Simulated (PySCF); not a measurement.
Timings for C5H3F2NO: B97-D and PBE0

C5H3F2NO (SMILES C=Cc1oc(F)nc1F) has 12 atoms, and is taken here as neutral and with spin multiplicity 1. An NMR calculation at the PBE0/pcSseg-1 level (168 basis functions) took 27 s in PySCF, on 1 thread of an Arm Neoverse V1. Every run below took under a minute.

Neighbour distances include: C–F 1.31 to 1.32 Å, C–O 1.33 to 1.37 Å, C–N 1.29 to 1.36 Å, C–C 1.33 to 1.44 Å. NMR calculations with field gradients, computed with PySCF 2.14.0 (with in-house routines). Settings: density fitting. Each run used 1 thread of an Arm Neoverse V1.

Method  Basis                     Mean C shielding (ppm)  Mean H shielding (ppm)  HOMO–LUMO gap (eV)  Wall time  Notes
B97-D   MINI (48 functions)       112.0                   24.15                   3.61                8.5 s      also a triplet excitation
PBE0    pcSseg-1 (168 functions)  46.8                    25.63                   5.45                27 s       also fields on a grid

No ratio is drawn from the two times, since the runs differ in settings.

Times are wall-clock times, each measured once on a host shared with other jobs, which makes it rough. Results belong to these settings; their convergence is not shown here.
